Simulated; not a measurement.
What HF and r²SCAN cost for CH5FGe2

CH5FGe2 has 9 atoms, and is taken here as neutral and with spin multiplicity 1. A run at the r²SCAN-D4/def2-SVP level (117 basis functions) finished in 4.5 s, on 2 threads of an Arm Neoverse N1. Every run below took under ten seconds.

Neighbour distances include: Ge–Ge 2.57 Å, Ge–F 1.82 Å, Ge–C 2.01 Å, Ge–H 1.59 Å. No bond of normal length joins CH4FGe2 and H, which come within 1.92 Å. Single points, run with an electronic-structure code. Each run used 2 threads of an Arm Neoverse N1.

Method     Basis                     Energy (hartree)  Wall time  Notes
r²SCAN-D4  def2-SVP (117 functions)  −4294.24972       4.5 s      no search from other starts
HF         STO-3G (51 functions)     −4241.75950       0.57 s

No cost ratio is given, since the runs differ in settings.

The r²SCAN-D4/def2-SVP run was launched with:
    dft run input.yaml --threads 2 --pin off --max-ram 4350MiB --events-out events.jsonl --progress --plain --runs-dir runs

Each time is the wall time of a single run on a host shared with other jobs, which makes it rough. The program was a development build of December 2026, and later builds may differ in speed. Unless noted, its times include a search for a lower state from other starts. Results belong to these settings; their convergence is not shown here.
